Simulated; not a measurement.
CH5AlO: results and run times by method

CH5AlO has 8 atoms, and is taken here as neutral and with spin multiplicity 1. A run at the CCSD(T)/def2-TZVPP level (174 basis functions) finished in 20 s, on 2 threads of an Arm Neoverse V2. Every run below took under a minute.

Neighbour distances: Al–O 1.60 Å, Al–H 1.57 Å, C–H 1.09 to 1.10 Å. No bond of normal length joins AlHO and CH4, which come within 2.40 Å. Single points, run with an electronic-structure code. Hardware for each run: 2 threads of an Arm Neoverse V2.

Method     Basis                       Energy (hartree)  Correlation energy (hartree)  HOMO–LUMO gap (eV)  Wall time  Notes
BLYP-D4    def2-TZVPP (174 functions)  −358.78727        –                             –                   1.2 s
PBE-D4     def2-TZVPP (174 functions)  −358.53026        –                             –                   1.2 s
B97M-V     def2-TZVPP (174 functions)  −358.72215        –                             –                   6.0 s
r²SCAN-D4  def2-TZVPP (174 functions)  −358.71108        –                             –                   2.5 s
B3LYP-D4   def2-TZVPP (174 functions)  −358.84102        –                             –                   1.8 s
PBE0-D4    def2-TZVPP (174 functions)  −358.55075        –                             6.08                1.8 s
ωB97M-V    def2-TZVPP (174 functions)  −358.72837        –                             –                   5.5 s
B2PLYP     def2-TZVPP (174 functions)  −358.60081        –                             –                   3.5 s      7 frozen orbitals
MP2        def2-QZVPP (334 functions)  −358.15629        −0.56648                      –                   9.5 s      7 frozen orbitals
RPA@PBE    def2-TZVPP (174 functions)  −358.41145        −0.87857                      –                   4.9 s      7 frozen orbitals
CCSD(T)    def2-TZVPP (174 functions)  −358.14739        −0.57085                      –                   20 s       7 frozen orbitals

On like hardware and at like settings, B2PLYP/def2-TZVPP took about 2.8 times as long as PBE-D4/def2-TZVPP, RPA@PBE/def2-TZVPP about 3.9 times and CCSD(T)/def2-TZVPP about 16 times. No ratio to PBE-D4/def2-TZVPP is drawn for MP2/def2-QZVPP, since the runs differ in settings.

The CCSD(T)/def2-TZVPP run was launched with:
    dft run in.yaml --threads 2 --pin off --events-out ev --progress --plain --max-ram 4352MiB

Times are wall-clock times, each measured once on a host shared with other jobs, which makes it rough. The program was a development build of December 2026, and later builds may differ in speed. Unless noted, its times include a search for a lower state from other starts. Results belong to these settings; their convergence is not shown here.
